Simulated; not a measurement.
# Timings for C8H22N4W: PBE, PBE0 and more

C8H22N4W has 35 atoms, and is taken here with a charge of −1 and with spin multiplicity 2. A run at the PBE0-D4/def2-SVP level (310 basis functions) took 2.6 min, on 4 threads of an Arm Neoverse V2. Every run below took under five minutes.

Neighbour distances include: W–N 1.76 to 1.97 Å, C–N 1.43 Å, C–C 1.53 Å, N–H 1.01 Å. Single points, run with an electronic-structure code. Settings: def2-SVP (310 functions); unrestricted; no search from other starts; core potential. Each one ran with 4 threads of an Arm Neoverse V2.

| Method | Energy (hartree) | Wall time | Notes |
| --- | --- | --- | --- |
| PBE-D4 | −603.26840 | 40 s | started from an earlier run |
| r²SCAN-D4 | −603.61027 | 90 s | started from an earlier run |
| PBE0-D4 | −603.26486 | 2.6 min |  |

No ratio to PBE-D4 is drawn for r²SCAN-D4 or PBE0-D4, because of different settings or a start from an earlier run. The highest filled level lies above zero in at least one run, where the extra charge is then held only by the finite basis.

The PBE0-D4 run was launched with `dft run in.yaml --threads 4 --pin off --events-out ev --progress --plain --max-ram 6963MiB`.

Times are wall-clock times, each measured once on a host shared with other jobs, which makes it rough. The times of the program are those of a development build of December 2026. Results belong to these settings; their convergence is not shown here.
